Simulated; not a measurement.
# How long does CCSD(T) take for BSiHOCl2?

BSiHOCl2 (SMILES [SiH]OB(Cl)Cl) has 6 atoms, and is taken here as neutral and with spin multiplicity 1. A run at the CCSD(T)/def2-SVP level (87 basis functions) finished in 3.6 s, on 1 thread of an Intel Xeon 6975P-C (Granite Rapids). Every run below took under ten seconds.

Neighbour distances: B–Cl 1.78 Å, Si–O 1.69 Å, B–O 1.34 Å, Si–H 1.55 Å. Single points, computed with an electronic-structure code. Hardware for each run: 1 thread of an Intel Xeon 6975P-C (Granite Rapids).

| Method | Basis | Energy (hartree) | Correlation energy (hartree) | Wall time | Notes |
| --- | --- | --- | --- | --- | --- |
| MP2 | def2-TZVPP (202 functions) | −1309.06533 | −0.79763 | 4.8 s | 17 frozen orbitals |
| CCSD(T) | def2-SVP (87 functions) | −1308.39708 | −0.66373 | 3.6 s | 17 frozen orbitals |

No cost ratio is given, since the runs differ in settings.

Another geometry was used too. Neighbour distances: B–Cl 1.75 Å, Si–O 1.64 Å, B–O 1.29 Å, Si–H 1.48 Å. Single point, run with an electronic-structure code. Settings: def2-SVP (87 functions); no search from other starts. r²SCAN-D4 took 1.2 s on 1 thread of an Intel Xeon 6975P-C (Granite Rapids). Result: energy −1310.09241 hartree, HOMO–LUMO gap 2.73 eV.

The CCSD(T)/def2-SVP run was launched with `dft run input.yaml --threads 1 --pin off --max-ram 2610MiB --events-out events.jsonl --progress --plain --runs-dir runs`.

Each time is the wall time of a single run on a shared host, where other jobs can slow it. The program was a development build of December 2026, and later builds may differ in speed. Unless noted, its times include a search for a lower state from other starts. The results hold for the settings shown, and need not be converged.
